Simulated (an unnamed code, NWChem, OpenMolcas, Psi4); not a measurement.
SiOClF2: results and run times by method

SiOClF2 (SMILES [O][Si](F)(F)Cl) has 5 atoms, and is taken here as neutral and with spin multiplicity 2. A run at the CCSD(T)/def2-SVP level (78 basis functions) needed 39 s in the unnamed code, on 1 thread of an Intel Xeon 6975P-C (Granite Rapids).

Neighbour distances: Si–Cl 2.01 Å, Si–F 1.57 Å, Si–O 1.64 Å. Single points, run with the unnamed code. Settings: def2-SVP (78 functions); unrestricted. Hardware for each run: 1 thread of an Intel Xeon 6975P-C (Granite Rapids).

Method    Energy (hartree)  Correlation energy (hartree)  Wall time  Notes
PBE       −1023.66988       –                             8.7 s
SVWN5     −1019.84829       –                             3.9 s
r²SCAN    −1024.10798       –                             23 s
HF        −1021.87839       –                             5.4 s
B3LYP     −1024.30053       –                             13 s
HSE06     −1023.71048       –                             12 s
ωB97M-V   −1024.17529       –                             79 s
B2PLYP    −1023.79804       –                             20 s       13 frozen orbitals
MP2       −1022.60065       −0.72226                      6.6 s      13 frozen orbitals
RPA@PBE0  −1022.85218       −1.00349                      16 s       13 frozen orbitals
CCSD(T)   −1022.64149       −0.76310                      39 s       13 frozen orbitals

No ratio to PBE is drawn for the higher levels, because of different settings or searches for a lower state. MP2 gives 95 % of the correlation energy of CCSD(T).

The geometry is the same as above. Single points, run with Psi4 1.11. Settings: def2-SVP (78 functions); unrestricted.

Method     Energy (hartree)  Correlation energy (hartree)  Dipole (D)  Hardware                                             Notes
PBE        −1023.66988       –                             1.10        1 thread, AMD EPYC 7R43 (Zen 3)                      also forces
r²SCAN     −1024.09980       –                             0.34        1 thread, AMD EPYC 7R43 (Zen 3)                      also forces
HF         −1021.87839       –                             0.34        1 thread, Intel Xeon Platinum 8259CL (Cascade Lake)  also forces
CAM-B3LYP  −1024.22664       –                             0.58        1 thread, AMD EPYC 7R43 (Zen 3)                      also forces
B2PLYP     −1023.79811       –                             –           1 thread, AMD EPYC 7R43 (Zen 3)                      13 frozen orbitals; density fitting for correlation
MP2        −1022.60051       −0.72240                      –           1 thread, Intel Xeon 6975P-C (Granite Rapids)        13 frozen orbitals; density fitting; density fitting for correlation
MP3        −1022.61917       −0.74078                      –           1 thread, AMD EPYC 7R43 (Zen 3)                      13 frozen orbitals
CCSD(T)    −1022.64149       −0.76310                      –           1 thread, AMD EPYC 9B45 (Zen 5)                      13 frozen orbitals

The geometry is the same as above. Single points, run with OpenMolcas 26.06. Settings: def2-SVP (78 functions). Hardware for each run: 1 thread of an Intel Xeon Platinum 8375C (Ice Lake).

Method   Energy (hartree)  Dipole (D)  Notes
PBE      −1023.66988       1.10        unrestricted; also forces
r²SCAN   −1024.09989       0.34        unrestricted
HF       −1021.87839       0.34        unrestricted; also forces
B3LYP    −1024.30053       0.77        unrestricted; also forces
CCSD(T)  −1022.64144       –           13 frozen orbitals; restricted open-shell

The geometry is the same as above. Single points with forces, computed with NWChem 7.3.0. Settings: def2-SVP (78 functions); unrestricted. Hardware for each run: 1 thread of an Intel Xeon at 2.3 GHz.

Method  Energy (hartree)  Correlation energy (hartree)  Dipole (D)  Notes
PBE     −1023.66988       –                             1.10
HF      −1021.87839       –                             0.34
PBE0    −1023.73505       –                             –
MP2     −1022.60065       −0.72226                      –           13 frozen orbitals

The CCSD(T) (unnamed code) run was launched with:
    dft run molecule.yaml --threads 1 --pin off --max-ram 3480MiB --events-out events.jsonl --progress --plain --runs-dir runs

Each time is the wall time of a single run on a shared host, where other jobs can slow it. The unnamed code was a development build of December 2026, and later builds may differ in speed. Unless noted, its times include a search for a lower state from other starts. The results hold for the settings shown, and need not be converged.
